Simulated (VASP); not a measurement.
# Fe3N2: results and run times by method

The system is a crystal of composition Fe3N2. A run at the r²SCAN level (5 atoms, 8×8×10 k mesh) needed 19 min in VASP, with 1 MPI rank on an Intel Xeon.

Cell: 5 atoms, space group P4/mmm, edges of 3.806, 3.806 and 3.566 Å, angles of 90°, 10.33 Å³ per atom. Single points with forces, stress and populations, computed with VASP 6.6.1. Settings: an 8×8×10 k mesh; spin-polarised.

| Method | Basis | Gap (eV) | Pressure (GPa) | Net moment (μB) | Wall time | Hardware |
| --- | --- | --- | --- | --- | --- | --- |
| PBE | PAW (Fe, N), 600 eV | none | 1.4 | 4.20 | 4.4 min | 1 MPI rank, AMD EPYC (Zen 5) |
| r²SCAN | PAW (Fe, N), 660 eV | none | 10.6 | 7.08 | 19 min | 1 MPI rank, Intel Xeon |

No cost ratio is given, since the runs differ in hardware and settings. The time of r²SCAN includes a first step with PBE, which took 3.7 min.

Each step of the r²SCAN run was launched with `mpirun -np 1 vasp_std > vasp.out`.

Each time is the wall time of a single run on a host shared with other jobs, which makes it rough. The results hold for the settings shown, and need not be converged.
